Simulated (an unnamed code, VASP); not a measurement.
# GaAl15O24 at 2 levels of theory: results, times and hardware

The system is a periodic cell of composition GaAl15O24. A run at the HSE06 level (160 atoms, 1×1×1 k mesh) took 84 min in VASP, with 8 MPI ranks on an Intel Xeon Platinum 8259CL (Cascade Lake).

Cell: 160 atoms, space group P1, edges of 11.855, 11.703 and 11.284 Å, angles of 90°, 104° and 90°, 9.49 Å³ per atom. Single points with forces and stress, run with VASP 6.6.1. Settings: plane waves to 520 eV with PAW (Al, Ga_d, O); no spin polarisation.

| Method | k mesh | Gap (eV) | Pressure (GPa) | Largest force (eV/Å) | Wall time | Hardware | Notes |
| --- | --- | --- | --- | --- | --- | --- | --- |
| PBEsol | 1×1×1 shifted | 5.51 | 0.2 | 0.038 | 3.6 min | 1 × NVIDIA H100 + 1 MPI rank, AMD EPYC 7R13 (Zen 3) |  |
| HSE06 | 1×1×1 | 6.21 | −2.1 | 0.194 | 84 min | 8 MPI ranks, Intel Xeon Platinum 8259CL (Cascade Lake) | PRECFOCK = Fast; also fields on a grid |

No cost ratio is given, since the runs differ in hardware and settings. The time of HSE06 includes a first step with PBE, which took 8.2 min.

The cell is the same as above. Single point with forces, populations and analysis of states, computed with the unnamed code. Settings: plane waves to 420 eV with PAW; a 1×1×1 k mesh; no spin polarisation. HSE06 result: gap 6.23 eV, largest force 0.203 eV/Å.

Each step of the HSE06 (VASP) run was launched with `mpirun -np 8 vasp_gam > vasp.out`.

Times are wall-clock times, each measured once on a host shared with other jobs, which makes it rough. Other jobs may have used the GPU too. Gaps are read on the k mesh, which can miss the band edges. Results belong to these settings; their convergence is not shown here.
